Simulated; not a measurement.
# How long does r²SCAN take for CaIr2S4?

The system is a crystal of composition CaIr2S4. A run at the r²SCAN level (14 atoms, 6×6×6 k mesh) took 25 s, on 1 thread of an Intel Xeon 6975P-C (Granite Rapids). Every run below took under a minute.

Cell: 14 atoms, space group Fd-3m, edges of 7.423 Å, angles of 60°, 20.66 Å³ per atom. Single points with forces and stress, computed with an electronic-structure code. Settings: no spin polarisation. Each one ran with 1 thread of an Intel Xeon 6975P-C (Granite Rapids).

| Method | Basis | k mesh | Gap (eV) | Pressure (GPa) | Largest force (eV/Å) | Wall time |
| --- | --- | --- | --- | --- | --- | --- |
| PBE | PAW, 420 eV | 2×2×2 | 1.33 | 0.1 | 0.055 | 2.7 s |
| r²SCAN | PAW, 500 eV | 6×6×6 | 1.63 | −1.3 | 0.070 | 25 s |

No cost ratio is given, since the runs differ in settings.

The r²SCAN run was launched with `dft run input.yaml --threads 1 --pin off --max-ram 2560MiB --backend cpu --events-out ev --progress --plain --runs-dir out`.

Each time is the wall time of a single run on a host shared with other jobs, which makes it rough. The times of the program are those of a development build of December 2026. Gaps are read on the k mesh, which can miss the band edges. The results hold for the settings shown, and need not be converged.
